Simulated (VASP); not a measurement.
# What revPBE and r²SCAN cost for Ti4C5N

The system is a slab of composition Ti4C5N. A run at the r²SCAN level (10 atoms, 12×12×1 k mesh) took 29 min in VASP, with 1 MPI rank on an AMD EPYC (Zen 5).

Cell: 10 atoms, edges of 3.060, 3.060 and 28.995 Å, angles of 90°, 90° and 120°. Single points with forces and stress, computed with VASP 6.6.1. Settings: plane waves to 520 eV with PAW (C, N, Ti_sv); a 12×12×1 k mesh; no spin polarisation.
- revPBE (also fields on a grid): 10 min with 1 MPI rank on an Intel Xeon; no gap, largest force 0.719 eV/Å
- r²SCAN: 29 min with 1 MPI rank on an AMD EPYC (Zen 5); no gap, largest force 0.965 eV/Å

No cost ratio is given, since the runs differ in hardware and settings. The forces show that the atoms are well away from equilibrium. The time of r²SCAN includes a first step with PBE, which took 5.3 min.

Each step of the r²SCAN run was launched with `mpirun -np 1 vasp_std > vasp.out`.

Times are wall-clock times, each measured once on a host shared with other jobs, which makes it rough. The results hold for the settings shown, and need not be converged.
